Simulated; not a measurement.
Timings for BH2O2: PBE and PBE0

BH2O2 has 5 atoms, and is taken here with a charge of +1 and with spin multiplicity 1. A geometry optimisation at the PBE0/6-31G level (31 basis functions) finished in 16 s, on 1 thread of an Intel Xeon at 2.7 GHz. Every run below took under a minute.

Neighbour distances at the start: B–O 1.22 Å, O–H 0.96 Å, B–H 1.17 Å. Geometry optimisation, computed with an electronic-structure code. Settings: 6-31G (31 functions); unrestricted. PBE0 took 16 s on 1 thread of an Intel Xeon at 2.7 GHz. Result: energy −176.02399 hartree.

Neighbour distances at the start: B–O 1.22 Å, O–H 0.96 Å, B–H 1.17 Å. Geometry optimisation, computed with an electronic-structure code. Settings: def2-mTZVP (73 functions). PBE-D4 took 19 s on 1 thread of an Arm Neoverse V1. Result: energy −176.14588 hartree.

The PBE0/6-31G run was launched with:
    dft run input.yaml --threads 1 --pin off --max-ram 2048MiB --backend cpu --events-out ev --progress --plain --runs-dir out

Each time is the wall time of a single run on a shared host, where other jobs can slow it. The program was a development build of December 2026, and later builds may differ in speed. Unless noted, its times include a search for a lower state from other starts. Results belong to these settings; their convergence is not shown here.
